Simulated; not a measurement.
# How long does CCSD(T) take for CH3ClMoS2?

CH3ClMoS2 (SMILES [CH3][Mo](=[S])(=[S])[Cl]) has 8 atoms, and is taken here as neutral and with spin multiplicity 1. A run at the CCSD(T)/def2-TZVPP level (255 basis functions) finished in 5.5 min, on 4 threads of an Arm Neoverse V2. Every run below took under ten minutes.

Neighbour distances: Mo–Cl 2.24 Å, Mo–S 2.09 Å, Mo–C 2.08 Å, C–H 1.09 Å. Single points, computed with an electronic-structure code. Settings: core potential. Each run used 4 threads of an Arm Neoverse V2.

| Method | Basis | Energy (hartree) | Correlation energy (hartree) | HOMO–LUMO gap (eV) | Dipole (D) | Wall time | Notes |
| --- | --- | --- | --- | --- | --- | --- | --- |
| LDA | def2-TZVPP (255 functions) | −1360.22463 | – | 2.08 | – | 2.3 s |  |
| BLYP-D4 | def2-TZVPP (255 functions) | −1364.91067 | – | 2.08 | – | 3.8 s |  |
| B97M-V | def2-TZVPP (255 functions) | −1364.60616 | – | 2.47 | – | 14 s |  |
| r²SCAN-D4 | def2-TZVPP (255 functions) | −1364.86216 | – | 2.37 | 1.95 | 8.0 s | also forces |
| HSE06-D4 | def2-TZVPP (255 functions) | −1364.40260 | – | 3.14 | – | 5.5 s |  |
| PBE0-D4 | def2-TZVPP (255 functions) | −1364.42741 | – | 3.90 | – | 4.8 s |  |
| ωB97X-V | def2-TZVPP (255 functions) | −1364.64098 | – | 8.03 | – | 13 s |  |
| B2PLYP | def2-TZVPP (255 functions) | −1364.42589 | – | – | – | 9.5 s | 16 frozen orbitals |
| MP2 | def2-QZVPP (438 functions) | −1363.32912 | −1.46208 | – | – | 34 s | 16 frozen orbitals |
| RPA@PBE | def2-TZVPP (255 functions) | −1363.72361 | −1.97547 | – | – | 7.5 s | 16 frozen orbitals |
| CCSD(T) | def2-TZVPP (255 functions) | −1363.22073 | −1.39532 | – | – | 5.5 min | 16 frozen orbitals |

On like hardware and at like settings, B2PLYP/def2-TZVPP took about 4.1 times as long as LDA/def2-TZVPP, RPA@PBE/def2-TZVPP about 3.2 times and CCSD(T)/def2-TZVPP about 140 times. No ratio to LDA/def2-TZVPP is drawn for r²SCAN-D4/def2-TZVPP or MP2/def2-QZVPP, since the runs differ in settings.

The CCSD(T)/def2-TZVPP run was launched with `dft run in.yaml --threads 4 --pin off --events-out ev --progress --plain --max-ram 10444MiB`.

Each time is the wall time of a single run on a host shared with other jobs, which makes it rough. The times of the program are those of a development build of December 2026. Unless noted, its times include a search for a lower state from other starts. Results belong to these settings; their convergence is not shown here.
